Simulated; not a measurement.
# B5H9 at 3 levels of theory: results, times and hardware

B5H9 has 14 atoms, and is taken here with a charge of −1 and with spin multiplicity 2. A run at the PBE0-D4/def2-TZVPD level (266 basis functions) needed 19 s, on 4 threads of an Arm Neoverse V2. Every run below took under a minute.

Neighbour distances: B–B 1.70 to 1.80 Å, B–H 1.20 to 1.36 Å. Single points, run with an electronic-structure code. Settings: def2-TZVPD (266 functions); unrestricted; no search from other starts. Each one ran with 4 threads of an Arm Neoverse V2.
- PBE-D4 (started from an earlier run): 17 s; energy −129.46097 hartree
- LC-ωPBE (started from an earlier run): 29 s; energy −129.57316 hartree
- PBE0-D4: 19 s; energy −129.50066 hartree

No ratio to PBE-D4 is drawn for LC-ωPBE or PBE0-D4, because of different settings or a start from an earlier run. The highest filled level lies above zero in at least one run, where the extra charge is then held only by the finite basis.

The PBE0-D4 run was launched with `dft run in.yaml --threads 4 --pin off --events-out ev --progress --plain --max-ram 4787MiB`.

Each time is the wall time of a single run on a shared host, where other jobs can slow it. The program was a development build of December 2026, and later builds may differ in speed. The results hold for the settings shown, and need not be converged.
